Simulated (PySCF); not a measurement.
# C6H4BrNO2 at 4 levels of theory: results, times and hardware

C6H4BrNO2 (SMILES O=[N+]([O-])c1ccc(Br)cc1) has 14 atoms, and is taken here as neutral and with spin multiplicity 1. An NMR calculation at the PBE0/pcSseg-1 level (214 basis functions) needed 29 s in PySCF, on 1 thread of an Intel Xeon 6975P-C (Granite Rapids). Every run below took under a minute.

Neighbour distances include: C–Br 1.88 Å, N–O 1.21 Å, C–N 1.47 Å, C–C 1.39 to 1.40 Å. NMR calculations, run with PySCF 2.14.0 (with in-house routines). Settings: pcSseg-1 (214 functions); density fitting.
- PBE: 48 s on 1 thread of an Arm Neoverse V2; mean C shielding 42.1 ppm, mean H shielding 23.33 ppm, HOMO–LUMO gap 3.29 eV
- PBE0 (continuum solvent, methanol): 29 s on 1 thread of an Intel Xeon 6975P-C (Granite Rapids); mean C shielding 43.5 ppm, mean H shielding 22.94 ppm, HOMO–LUMO gap 4.97 eV
- WP04 (continuum solvent, chloroform): 30 s on 1 thread of an Intel Xeon 6975P-C (Granite Rapids); mean C shielding 30.1 ppm, mean H shielding 23.60 ppm, HOMO–LUMO gap 3.85 eV
- ωB97X-D (continuum solvent, chloroform): 41 s on 1 thread of an Intel Xeon 6975P-C (Granite Rapids); mean C shielding 42.9 ppm, mean H shielding 23.08 ppm, HOMO–LUMO gap 8.44 eV

No ratio to PBE is drawn for PBE0, WP04 or ωB97X-D, since the runs differ in hardware and settings.

Each time is the wall time of a single run on a shared host, where other jobs can slow it. The results hold for the settings shown, and need not be converged.
